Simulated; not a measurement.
# The cost of calculations on AuGe6

AuGe6 has 7 atoms, and is taken here with a charge of +1 and with spin multiplicity 1. A run at the RPA@PBE/def2-SVP level (224 basis functions) needed 19 s, on 4 threads of an Arm Neoverse V2, building on an earlier run. Every run below took under a minute.

Neighbour distances: Au–Ge 2.53 to 2.72 Å, Ge–Ge 2.51 to 2.99 Å. Single points, run with an electronic-structure code. Settings: no search from other starts; core potential; started from an earlier run. Hardware for each run: 4 threads of an Arm Neoverse V2.
- PBE-D4 (def2-SVP, 224 functions): 6.5 s; energy −12594.33089 hartree, HOMO–LUMO gap 1.33 eV
- r²SCAN-D4 (def2-TZVP, 328 functions): 28 s; energy −12597.70406 hartree, HOMO–LUMO gap 1.50 eV
- PBE0-D4 (def2-SVP, 224 functions): 16 s; energy −12594.56148 hartree, HOMO–LUMO gap 2.70 eV
- MP2 (def2-SVP, 224 functions; 54 frozen orbitals): 20 s; energy −12586.98363 hartree, correlation energy −1.74124 hartree
- RPA@PBE (def2-SVP, 224 functions; 54 frozen orbitals): 19 s; energy −12587.42387 hartree, correlation energy −2.31402 hartree

No ratio to PBE-D4/def2-SVP is drawn for the higher levels, because of different settings or a start from an earlier run.

The RPA@PBE/def2-SVP run was launched with `dft run in.yaml --threads 4 --pin off --events-out ev --progress --plain --max-ram 4787MiB`.

Each time is the wall time of a single run on a shared host, where other jobs can slow it. The times of the program are those of a development build of December 2026. The results hold for the settings shown, and need not be converged.
